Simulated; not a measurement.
# C2H3ClF at 6 levels of theory: results, times and hardware

C2H3ClF (SMILES C[C+](F)Cl) has 7 atoms, and is taken here with a charge of +1 and with spin multiplicity 1. A run at the CCSD(T)/def2-TZVPP level (177 basis functions) took 35 s, on 2 threads of an Arm Neoverse V2. Every run below took under a minute.

Neighbour distances: C–Cl 1.63 Å, C–F 1.26 Å, C–C 1.45 Å, C–H 1.09 to 1.10 Å. Single points, run with an electronic-structure code. Settings: def2-TZVPP (177 functions). Each one ran with 2 threads of an Arm Neoverse V2.
- PBE-D4: 1.4 s; energy −637.43625 hartree
- r²SCAN-D4: 2.7 s; energy −637.69701 hartree
- B3LYP-D4: 2.0 s; energy −637.83293 hartree
- PBE0-D4: 1.9 s; energy −637.47441 hartree, HOMO–LUMO gap 6.86 eV
- ωB97M-V: 6.0 s; energy −637.72748 hartree
- CCSD(T) (8 frozen orbitals): 35 s; energy −636.99837 hartree, correlation energy −0.80974 hartree

At the same numerical settings on the same kind of machine, r²SCAN-D4 took about 2.0 times as long as PBE-D4, ωB97M-V about 4.5 times and CCSD(T) about 26 times.

The CCSD(T) run was launched with `dft run in.yaml --threads 2 --pin off --events-out ev --progress --plain --max-ram 4352MiB`.

Times are wall-clock times, each measured once on a shared host, where other jobs can slow it. The times of the program are those of a development build of December 2026. Unless noted, its times include a search for a lower state from other starts. The results hold for the settings shown, and need not be converged.
